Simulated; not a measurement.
# What r²SCAN and PBE0 cost for AlBSiH3OF

AlBSiH3OF has 8 atoms, and is taken here as neutral and with spin multiplicity 3, which need not be its ground state. A run at the PBE0/def2-TZVPD level (230 basis functions) needed 45 s, on 1 thread of an Arm Neoverse V1. Every run below took under a minute.

Neighbour distances include: Al–Si 2.39 Å, Al–F 1.66 Å, Al–O 1.78 Å, B–Si 2.09 Å. Single point, computed with an electronic-structure code. Settings: def2-TZVPD (230 functions); unrestricted. PBE0 took 45 s on 1 thread of an Arm Neoverse V1. Result: energy −733.30953 hartree.

Another geometry was used too. Neighbour distances include: Al–Si 2.45 Å, Al–F 1.66 Å, Al–O 1.78 Å, B–Si 2.01 Å. Single point, computed with an electronic-structure code. Settings: def2-SVP (93 functions); unrestricted; no search from other starts. r²SCAN-D4 took 6.6 s on 1 thread of an Arm Neoverse V1. Result: energy −733.16985 hartree.

The PBE0/def2-TZVPD run was launched with `dft run input.yaml --threads 1 --pin off --max-ram 2610MiB --events-out events.jsonl --progress --plain --runs-dir runs`.

Times are wall-clock times, each measured once on a host shared with other jobs, which makes it rough. The program was a development build of December 2026, and later builds may differ in speed. Unless noted, its times include a search for a lower state from other starts. The results hold for the settings shown, and need not be converged.
